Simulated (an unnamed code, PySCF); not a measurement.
# CH3Se2: B3LYP5 and PBE0

CH3Se2 (SMILES C[Se+]=[Se]) has 6 atoms, and is taken here with a charge of +1 and with spin multiplicity 1. A run at the PBE0-D3(BJ)/def2-TZVP level (145 basis functions) took 4.3 s in PySCF, on 1 thread of an Arm Neoverse V2.

Neighbour distances: Se–Se 2.15 Å, C–Se 1.95 Å, C–H 1.09 Å. Single point, run with PySCF 2.14.0 (with in-house routines). Settings: def2-TZVP (145 functions); density fitting. PBE0-D3(BJ) took 4.3 s on 1 thread of an Arm Neoverse V2. Result: energy −4842.11366 hartree, HOMO–LUMO gap 2.41 eV.

Another geometry was used too. Neighbour distances: Se–Se 2.20 Å, C–Se 1.95 Å, C–H 1.09 Å. The geometry need not be a minimum. Single point, run with the unnamed code. Settings: def2-SVPD (126 functions), B3LYP5. Result: energy −4841.86692 hartree.

The B3LYP5/def2-SVPD run was launched with `dft run in.yaml --threads 4 --pin off --events-out ev --progress --plain --max-ram 10444MiB`.

Times are wall-clock times, each measured once on a host shared with other jobs, which makes it rough. Results belong to these settings; their convergence is not shown here.
